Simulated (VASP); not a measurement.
# What LDA and r²SCAN cost for Gd

The system is a crystal of composition Gd. A run at the r²SCAN level (1 atom, 8×8×8 k mesh) took 4.7 min in VASP, with 1 MPI rank on an AMD EPYC 7R43 (Zen 3). Every run below took under ten minutes.

Starting cell: 1 atom, space group Pm-3m, edges of 3.310 Å, angles of 90°, 36.26 Å³ per atom. Relaxations of cell and atoms, computed with VASP 6.6.1. Further output: populations. Settings: plane waves to 600 eV with PAW (Gd); spin-polarised.

| Method | k mesh | Relaxed volume (Å³/atom) | Gap (eV) | Net moment (μB) | Wall time | Hardware |
| --- | --- | --- | --- | --- | --- | --- |
| LDA | 7×7×7 | 29.12 | none | 7.45 | 2.3 min | 1 MPI rank, Intel Xeon 6975P-C (Granite Rapids) |
| PBEsol | 14×14×14 | 32.27 | none | 7.86 | 8.7 min | 1 MPI rank, AMD EPYC 9R45 (Zen 5) |

No cost ratio is given, since the runs differ in hardware and settings.

Another cell: 1 atom, space group Pm-3m, edges of 3.255 Å, angles of 90°, 34.50 Å³ per atom. Single point with populations, run with VASP 6.6.1. Settings: plane waves to 520 eV with PAW (Gd); an 8×8×8 k mesh; spin-polarised. r²SCAN took 4.7 min with 1 MPI rank on an AMD EPYC 7R43 (Zen 3). Result: no gap, pressure 0.0 GPa, net moment 8.10 μB.

The time of r²SCAN includes a first step with PBE, which took 78 s. A busy host probably lengthened the run of r²SCAN.

Each step of the r²SCAN run was launched with `mpirun -np 1 vasp_std > vasp.out`.

Each time is the wall time of a single run on a shared host, where other jobs can slow it. The results hold for the settings shown, and need not be converged.
